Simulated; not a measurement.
# What PBE and CCSD(T) cost for CH7NSiSn

CH7NSiSn (SMILES [SiH3]N=[CH][SnH3]) has 11 atoms, and is taken here as neutral and with spin multiplicity 1. A run at the CCSD(T)/def2-TZVPP level (252 basis functions) took 2.8 min, on 4 threads of an Arm Neoverse V2.

Neighbour distances include: Sn–C 2.20 Å, Si–N 1.74 Å, C–N 1.26 Å, Sn–H 1.71 Å. Single points, run with an electronic-structure code. Settings: core potential. Each run used 4 threads of an Arm Neoverse V2.

| Method | Basis | Energy (hartree) | Correlation energy (hartree) | HOMO–LUMO gap (eV) | Dipole (D) | Wall time | Notes |
| --- | --- | --- | --- | --- | --- | --- | --- |
| PBE-D4 | def2-TZVPP (252 functions) | −600.57911 | – | 2.92 | 0.45 | 2.2 s | also forces |
| r²SCAN-D4 | def2-TZVPP (252 functions) | −600.85223 | – | 3.29 | 0.56 | 4.4 s | also forces |
| PBE0-D4 | def2-TZVPP (252 functions) | −600.62533 | – | 5.13 | – | 2.8 s |  |
| ωB97M-V | def2-TZVPP (252 functions) | −600.73108 | – | 9.39 | 0.88 | 11 s | also forces |
| ωB97X-V | def2-TZVPP (252 functions) | −600.76196 | – | 9.62 | – | 7.5 s |  |
| B2PLYP | def2-TZVPP (252 functions) | −600.44014 | – | – | – | 5.0 s | 11 frozen orbitals |
| MP2 | def2-QZVPP (476 functions) | −599.76020 | −1.06885 | – | – | 18 s | 11 frozen orbitals |
| CCSD(T) | def2-TZVPP (252 functions) | −599.57167 | −0.89574 | – | – | 2.8 min | 11 frozen orbitals |

On like hardware and at like settings, r²SCAN-D4/def2-TZVPP took about 1.9 times as long as PBE-D4/def2-TZVPP, and ωB97M-V/def2-TZVPP about 4.7 times. No ratio to PBE-D4/def2-TZVPP is drawn for the other higher levels, since the runs differ in settings.

The CCSD(T)/def2-TZVPP run was launched with `dft run in.yaml --threads 4 --pin off --events-out ev --progress --plain --max-ram 10444MiB`.

Times are wall-clock times, each measured once on a host shared with other jobs, which makes it rough. The program was a development build of December 2026, and later builds may differ in speed. Unless noted, its times include a search for a lower state from other starts. Results belong to these settings; their convergence is not shown here.
